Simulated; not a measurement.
What r²SCAN and CCSD(T) cost for C5H4F3NO

C5H4F3NO (SMILES Nc1cocc1C(F)(F)F) has 14 atoms, and is taken here as neutral and with spin multiplicity 1. A run at the CCSD(T)/def2-SVP level (160 basis functions) took 2.9 min, on 2 threads of an Arm Neoverse V2. Every run below took under five minutes.

Neighbour distances include: C–F 1.34 to 1.36 Å, C–O 1.34 to 1.37 Å, C–N 1.38 Å, C–C 1.37 to 1.48 Å. Single points, run with an electronic-structure code. Each run used 2 threads of an Arm Neoverse V2.

Method   Basis                       Energy (hartree)  Correlation energy (hartree)  Wall time  Notes
MP2      def2-TZVPP (366 functions)  −621.49417        −1.96434                      28 s       10 frozen orbitals
CCSD(T)  def2-SVP (160 functions)    −620.41897        −1.62910                      2.9 min    10 frozen orbitals

No cost ratio is given, since the runs differ in settings.

Another geometry was used too. Neighbour distances include: C–F 1.34 to 1.35 Å, C–O 1.32 to 1.35 Å, C–N 1.37 Å, C–C 1.37 to 1.48 Å. Single point, run with an electronic-structure code. Settings: def2-SVP (160 functions); no search from other starts. r²SCAN-D4 took 5.1 s on 2 threads of an Arm Neoverse V2. Result: energy −621.66585 hartree, HOMO–LUMO gap 4.34 eV.

The CCSD(T)/def2-SVP run was launched with:
    dft run input.yaml --threads 2 --pin off --max-ram 5220MiB --events-out events.jsonl --progress --plain --runs-dir runs

Each time is the wall time of a single run on a host shared with other jobs, which makes it rough. The times of the program are those of a development build of December 2026. Unless noted, its times include a search for a lower state from other starts. Results belong to these settings; their convergence is not shown here.
